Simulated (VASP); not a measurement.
# The cost of calculations on Rh

The system is a crystal of composition Rh. A relaxation of cell and atoms at the r²SCAN level (2 atoms, 6×6×6 k mesh) needed 14 min in VASP, with 1 MPI rank on an Intel Xeon.

Starting cell: 2 atoms, space group R-3m, edges of 3.603 Å, angles of 54.5°, 14.41 Å³ per atom. Relaxations of cell and atoms, computed with VASP 6.6.1. Settings: a 6×6×6 k mesh; no spin polarisation.
- PBE (plane waves to 600 eV with PAW (Rh_pv)): 9.9 min with 1 MPI rank on an Intel Xeon Platinum 8259CL (Cascade Lake); relaxed volume 16.28 Å³/atom, no gap
- PBEsol (plane waves to 500 eV with PAW (Rh_pv)): 1.9 min with 1 MPI rank on an AMD EPYC (Zen 5); relaxed volume 15.60 Å³/atom, no gap
- r²SCAN (plane waves to 550 eV with PAW (Rh_pv)): 14 min with 1 MPI rank on an Intel Xeon; relaxed volume 15.94 Å³/atom, no gap

No ratio to PBE is drawn for r²SCAN, since the runs differ in hardware and settings. The time of r²SCAN includes a first relaxation with PBE, which took 3.5 min. A busy host probably lengthened the run of PBE.

Each step of the r²SCAN run was launched with `mpirun -np 1 vasp_std > vasp.out`.

Times are wall-clock times, each measured once on a host shared with other jobs, which makes it rough. The results hold for the settings shown, and need not be converged.
